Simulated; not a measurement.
# How long does PBE0 take for In9P9H26?

In9P9H26 has 44 atoms, and is taken here with a charge of +1 and with spin multiplicity 2. A run at the PBE0-D4/def2-SVP level (526 basis functions) needed 21 s, on one NVIDIA H100 GPU and 2 threads of an AMD EPYC 7R13 (Zen 3). Every run below took under a minute.

Neighbour distances: In–P 2.53 to 2.69 Å, In–H 1.73 to 1.75 Å, P–H 1.43 to 1.44 Å. Single points, computed with an electronic-structure code. Settings: def2-SVP (526 functions); unrestricted; no search from other starts; density fitting; core potential. Each run used one NVIDIA H100 GPU and 2 threads of an AMD EPYC 7R13 (Zen 3).
- PBE-D4 (started from an earlier run): 9.5 s; energy −4796.63946 hartree
- PBE0-D4: 21 s; energy −4796.93934 hartree

No ratio is drawn from the two times, since the runs differ in settings.

The PBE0-D4 run was launched with `dft run in.yaml --threads 2 --pin off --events-out ev --progress --plain --max-ram 32768MiB --backend cuda --devices 0, --max-vram 18GiB`.

Times are wall-clock times, each measured once on a shared host, where other jobs can slow it. Other jobs may have used the GPU too. The times of the program are those of a development build of December 2026. The results hold for the settings shown, and need not be converged.
